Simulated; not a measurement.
# The cost of calculations on Sr30Nb2O32

The system is a supercell of composition Sr30Nb2O32. A run at the r²SCAN level (64 atoms, 1×1×1 shifted k mesh) needed 7.4 s, on one NVIDIA GB300 GPU and 8 threads of an Arm Neoverse V2. Every run below took under a minute.

Cell: 64 atoms, edges of 10.245 Å, angles of 90°, 16.80 Å³ per atom. Single point with forces, populations and analysis of states, computed with an electronic-structure code. Settings: plane waves to 500 eV with PAW; a 1×1×1 shifted k mesh; no spin polarisation; symmetry off. r²SCAN took 7.4 s on one NVIDIA GB300 GPU and 8 threads of an Arm Neoverse V2. Result: gap 0.20 eV, largest force 0.266 eV/Å.

Starting cell: 64 atoms, edges of 10.245 Å, angles of 90°, 16.80 Å³ per atom. Its atoms' positions may differ from those above. Relaxation of the atoms, computed with an electronic-structure code. Further output: populations. Settings: plane waves to 420 eV with PAW; a 1×1×1 shifted k mesh; no spin polarisation; symmetry off. PBEsol took 11 s on one NVIDIA GB300 GPU and 8 threads of an Arm Neoverse V2. Result: gap 0.21 eV.

The r²SCAN run was launched with `dft run in.yaml --threads 8 --pin off --max-ram 118750MiB --runs-dir r --events-out ev --progress --plain --backend cuda --devices 0,`.

Times are wall-clock times, each measured once on a host shared with other jobs, which makes it rough. Other jobs may have used the GPU too. The program was a development build of December 2026, and later builds may differ in speed. Gaps lie between the cell's highest filled and lowest empty level on the k mesh. The results hold for the settings shown, and need not be converged.
